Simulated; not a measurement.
# Timings for C10H15Br3Zr: PBE, PBE-QIDH and more

C10H15Br3Zr has 29 atoms, and is taken here with a charge of +1 and with spin multiplicity 2. A run at the PBE-QIDH/def2-TZVP level (584 basis functions) took 32 s, on one NVIDIA H100 GPU and 2 threads of an AMD EPYC 7R13 (Zen 3), building on an earlier run. Every run below took under a minute.

Neighbour distances: Zr–Br 2.53 Å, Zr–C 2.50 to 2.51 Å, C–C 1.44 to 1.50 Å, C–H 1.11 Å. Single points, run with an electronic-structure code. Settings: unrestricted; no search from other starts; core potential. Each run used one NVIDIA H100 GPU and 2 threads of an AMD EPYC 7R13 (Zen 3).
- PBE-D4 (def2-TZVP, 584 functions; density fitting; started from an earlier run): 24 s; energy −8158.12481 hartree
- r²SCAN (def2-mTZVP, 376 functions; also forces): 26 s; energy −8159.46227 hartree
- PBE0-D4 (def2-TZVP, 584 functions; density fitting): 35 s; energy −8158.41433 hartree
- PBE-QIDH (def2-TZVP, 584 functions; 37 frozen orbitals; density fitting; started from an earlier run): 32 s; energy −8157.31936 hartree

No ratio to PBE-D4/def2-TZVP is drawn for r²SCAN/def2-mTZVP, PBE0-D4/def2-TZVP or PBE-QIDH/def2-TZVP, because of different settings or a start from an earlier run.

The PBE-QIDH/def2-TZVP run was launched with `dft run in.yaml --threads 2 --pin off --events-out ev --progress --plain --max-ram 32768MiB --backend cuda --devices 0, --max-vram 18GiB`.

Each time is the wall time of a single run on a shared host, where other jobs can slow it. Other jobs may have used the GPU too. The times of the program are those of a development build of December 2026. The results hold for the settings shown, and need not be converged.
